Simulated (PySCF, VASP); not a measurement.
# How long does G₀W₀@PBE0 take for C3O2?

The system is C3O2 in a periodic box. A run at the G₀W₀@PBE0 level (5 atoms, 1×1×1 k mesh) needed 56 s in PySCF, on 2 threads of an Arm Neoverse V1, building on an earlier run.

Cell: 5 atoms, edges of 10.000, 14.000 and 12.000 Å, angles of 90°. Single points, run with PySCF 2.14.0. Settings: Gaussian basis pob-tzvp-rev2 (all-electron); a 1×1×1 k mesh; no spin polarisation; integrals read from an earlier run. Hardware for each run: 2 threads of an Arm Neoverse V1.
- RPA@PBE (5 frozen bands; time includes a second solve with a finite-size correction): 39 s; correlation energy −5.740 eV/atom
- G₀W₀@PBE0 (5 frozen bands): 56 s; gap 11.16 eV

No ratio is drawn from the two times, because of a start from an earlier run. The 11.16 eV of G₀W₀@PBE0 is a quasiparticle gap; its starting point has 6.64 eV.

Cell: 5 atoms, edges of 10.000, 14.000 and 12.000 Å, angles of 90°. Its atoms' positions may differ from those above. Single point with forces, run with VASP 6.6.1. Settings: plane waves to 720 eV with PAW (C, O); a 1×1×1 k mesh; no spin polarisation. PBE result: gap 4.52 eV, largest force 2.733 eV/Å.

The forces show that the atoms are well away from equilibrium.

The G₀W₀@PBE0 run was launched with `OMP_NUM_THREADS=2 python -u run.py > log`.

Each time is the wall time of a single run on a shared host, where other jobs can slow it. Gaps lie between the cell's highest filled and lowest empty level on the k mesh. The results hold for the settings shown, and need not be converged.
